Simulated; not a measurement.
# The cost of calculations on GeH4S2

GeH4S2 has 7 atoms, and is taken here as neutral and with spin multiplicity 1. A run at the CCSD(T)/def2-TZVPP level (188 basis functions) needed 42 s, on 4 threads of an Arm Neoverse V1. Every run below took under a minute.

Neighbour distances: Ge–S 2.05 to 2.69 Å, Ge–H 1.54 Å, S–H 1.34 Å. The geometry need not be a minimum. Single points, computed with an electronic-structure code. Hardware for each run: 4 threads of an Arm Neoverse V1.

| Method | Basis | Energy (hartree) | Correlation energy (hartree) | HOMO–LUMO gap (eV) | Wall time | Notes |
| --- | --- | --- | --- | --- | --- | --- |
| LDA | def2-TZVPP (188 functions) | −2869.88587 | – | – | 0.90 s |  |
| PBE-D4 | def2-TZVPP (188 functions) | −2875.16247 | – | – | 1.4 s |  |
| B97M-V | def2-TZVPP (188 functions) | −2875.23006 | – | – | 6.5 s |  |
| r²SCAN-D4 | def2-TZVPP (188 functions) | −2875.75559 | – | – | 3.4 s |  |
| HF | STO-3G (40 functions) | −2840.36358 | – | – | 0.15 s |  |
| B3LYP-D4 | def2-TZVPP (188 functions) | −2875.91335 | – | – | 2.0 s |  |
| PBE0-D4 | def2-TZVPP (188 functions) | −2875.28055 | – | 4.89 | 2.0 s |  |
| ωB97M-V | def2-TZVPP (188 functions) | −2875.64438 | – | – | 7.0 s |  |
| PBE-QIDH | def2-TZVPP (188 functions) | −2874.77533 | – | – | 3.7 s | 19 frozen orbitals |
| MP2 | def2-QZVPP (349 functions) | −2873.76086 | −0.91524 | – | 11 s | 19 frozen orbitals |
| RPA@PBE | def2-TZVPP (188 functions) | −2873.76187 | −1.04069 | – | 3.8 s | 19 frozen orbitals |
| CCSD(T) | def2-TZVPP (188 functions) | −2873.47062 | −0.69009 | – | 42 s | 19 frozen orbitals |

On like hardware and at like settings, PBE-QIDH/def2-TZVPP took about 2.5 times as long as PBE-D4/def2-TZVPP, RPA@PBE/def2-TZVPP about 2.6 times and CCSD(T)/def2-TZVPP about 29 times. No ratio to PBE-D4/def2-TZVPP is drawn for MP2/def2-QZVPP, since the runs differ in settings.

The CCSD(T)/def2-TZVPP run was launched with `dft run in.yaml --threads 4 --pin off --events-out ev --progress --plain --max-ram 9574MiB`.

Times are wall-clock times, each measured once on a host shared with other jobs, which makes it rough. The program was a development build of December 2026, and later builds may differ in speed. Unless noted, its times include a search for a lower state from other starts. Results belong to these settings; their convergence is not shown here.
